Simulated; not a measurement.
# C2H8O2Si: results and run times by method

C2H8O2Si (SMILES C[SiH2]OCO) has 13 atoms, and is taken here as neutral and with spin multiplicity 1. A run at the CCSD(T)/def2-TZVPP level (278 basis functions) finished in 3.5 min, on 4 threads of an Arm Neoverse V2. Every run below took under five minutes.

Neighbour distances include: Si–O 1.66 Å, Si–C 1.86 Å, C–O 1.39 to 1.40 Å, Si–H 1.49 Å. Single points, run with an electronic-structure code. Each run used 4 threads of an Arm Neoverse V2.

| Method | Basis | Energy (hartree) | Correlation energy (hartree) | HOMO–LUMO gap (eV) | Dipole (D) | Wall time | Notes |
| --- | --- | --- | --- | --- | --- | --- | --- |
| PBE-D4 | def2-TZVPP (278 functions) | −520.69682 | – | 6.60 | 1.11 | 2.4 s | also forces |
| r²SCAN-D4 | def2-TZVPP (278 functions) | −520.96808 | – | 7.48 | 1.12 | 4.5 s | also forces |
| PBE0-D4 | def2-TZVPP (278 functions) | −520.74068 | – | 9.03 | – | 2.6 s |  |
| ωB97M-V | def2-TZVPP (278 functions) | −521.00044 | – | 12.94 | 1.09 | 10 s | also forces |
| ωB97X-V | def2-TZVPP (278 functions) | −520.99920 | – | 13.45 | – | 7.0 s |  |
| B2PLYP | def2-TZVPP (278 functions) | −520.82262 | – | – | – | 4.9 s | 9 frozen orbitals |
| MP2 | def2-QZVPP (538 functions) | −520.25211 | −1.02216 | – | – | 24 s | 9 frozen orbitals |
| CCSD(T) | def2-TZVPP (278 functions) | −520.24090 | −1.03133 | – | – | 3.5 min | 9 frozen orbitals |

At the same numerical settings on the same kind of machine, r²SCAN-D4/def2-TZVPP took about 1.9 times as long as PBE-D4/def2-TZVPP, and ωB97M-V/def2-TZVPP about 4.3 times. No ratio to PBE-D4/def2-TZVPP is drawn for the other higher levels, since the runs differ in settings.

The CCSD(T)/def2-TZVPP run was launched with `dft run in.yaml --threads 4 --pin off --events-out ev --progress --plain --max-ram 10444MiB`.

Times are wall-clock times, each measured once on a shared host, where other jobs can slow it. The times of the program are those of a development build of December 2026. Unless noted, its times include a search for a lower state from other starts. The results hold for the settings shown, and need not be converged.
